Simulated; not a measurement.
# The cost of calculations on CH6AlFOSn

CH6AlFOSn has 11 atoms, and is taken here as neutral and with spin multiplicity 1. A run at the r²SCAN-D4/def2-SVP level (116 basis functions) needed 2.5 s, on 2 threads of an AMD EPYC 7R43 (Zen 3). Every run below took under ten seconds.

Neighbour distances include: Al–Sn 2.91 Å, Al–F 1.65 Å, Al–O 1.67 Å, Al–C 1.98 Å. Single points, run with an electronic-structure code. Each run used 2 threads of an AMD EPYC 7R43 (Zen 3).

| Method | Basis | Energy (hartree) | HOMO–LUMO gap (eV) | Wall time | Notes |
| --- | --- | --- | --- | --- | --- |
| r²SCAN-D4 | def2-SVP (116 functions) | −673.32366 | 3.06 | 2.5 s | no search from other starts; core potential |
| HF | STO-3G (57 functions) | −6415.11801 | – | 0.99 s |  |

No cost ratio is given, since the runs differ in settings.

The r²SCAN-D4/def2-SVP run was launched with `dft run input.yaml --threads 2 --pin off --max-ram 4350MiB --events-out events.jsonl --progress --plain --runs-dir runs`.

Each time is the wall time of a single run on a shared host, where other jobs can slow it. The times of the program are those of a development build of December 2026. Unless noted, its times include a search for a lower state from other starts. Results belong to these settings; their convergence is not shown here.
